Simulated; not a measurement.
# Timings for C4H6BrNO: r²SCAN, CCSD(T) and more

C4H6BrNO (SMILES NC(=O)C=CCBr) has 13 atoms, and is taken here as neutral and with spin multiplicity 1. A run at the CCSD(T)/def2-SVP level (146 basis functions) finished in 39 s, on 4 threads of an Arm Neoverse V2. Every run below took under a minute.

Neighbour distances include: C–Br 1.99 Å, C–O 1.22 Å, C–N 1.37 Å, C–C 1.34 to 1.50 Å. Single points, run with an electronic-structure code. Hardware for each run: 4 threads of an Arm Neoverse V2.
- MP2 (def2-TZVPP, 318 functions; 15 frozen orbitals): 9.3 s; energy −2858.16563 hartree, correlation energy −1.35561 hartree
- CCSD(T) (def2-SVP, 146 functions; 15 frozen orbitals): 39 s; energy −2857.35316 hartree, correlation energy −1.18746 hartree

No cost ratio is given, since the runs differ in settings.

Another geometry was used too. Neighbour distances include: C–Br 1.97 Å, C–O 1.21 Å, C–N 1.36 Å, C–C 1.33 to 1.48 Å. Single point, computed with an electronic-structure code. Settings: def2-SVP (146 functions); no search from other starts. r²SCAN-D4 took 1.7 s on 4 threads of an Arm Neoverse V2. Result: energy −2859.47989 hartree.

The CCSD(T)/def2-SVP run was launched with `dft run input.yaml --threads 4 --pin off --max-ram 7830MiB --events-out events.jsonl --progress --plain --runs-dir runs`.

Each time is the wall time of a single run on a host shared with other jobs, which makes it rough. The times of the program are those of a development build of December 2026. Unless noted, its times include a search for a lower state from other starts. Results belong to these settings; their convergence is not shown here.
